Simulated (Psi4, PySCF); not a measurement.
# GaH2F2 at 5 levels of theory: results, times and hardware

GaH2F2 (SMILES [F][GaH2-][F]) has 5 atoms, and is taken here with a charge of −1 and with spin multiplicity 1. A run at the G₀W₀@BLYP/6-31G* level (64 basis functions) finished in PySCF, on 1 thread of an Arm Neoverse V1.

Neighbour distances: Ga–F 1.79 to 1.80 Å, Ga–H 1.55 Å. Single points, run with PySCF 2.14.0. Each one ran with 1 thread of an Arm Neoverse V1.

| Method | Basis | Energy (hartree) | Correlation energy (hartree) | HOMO–LUMO gap (eV) | Notes |
| --- | --- | --- | --- | --- | --- |
| MP2 | cc-pVTZ (131 functions) | −2124.23216 | −0.70221 | – | 11 frozen orbitals |
| G₀W₀@BLYP | 6-31G* (64 functions) | – | – | 11.56 |  |

The GW gap is that between quasiparticle levels.

The geometry is the same as above. Single points, computed with Psi4 1.11. Settings: def2-SVPD (100 functions). Each one ran with 1 thread of an Intel Xeon Platinum 8375C (Ice Lake).

| Method | Energy (hartree) | Correlation energy (hartree) | HOMO–LUMO gap (eV) | Wall time | Notes |
| --- | --- | --- | --- | --- | --- |
| HSE06 | −2125.07213 | – | 6.25 | 37 s |  |
| DSD-PBEP86 | −2124.38152 | – | – | 14 s | 11 frozen orbitals; density fitting for correlation |
| MP3 | −2123.64947 | −0.62517 | – | 18 s | 11 frozen orbitals |

No ratio to HSE06 is drawn for DSD-PBEP86 or MP3, since the runs differ in settings.

The G₀W₀@BLYP/6-31G* run was launched with `OMP_NUM_THREADS=1 python input.py`.

Each time is the wall time of a single run on a shared host, where other jobs can slow it. The results hold for the settings shown, and need not be converged.
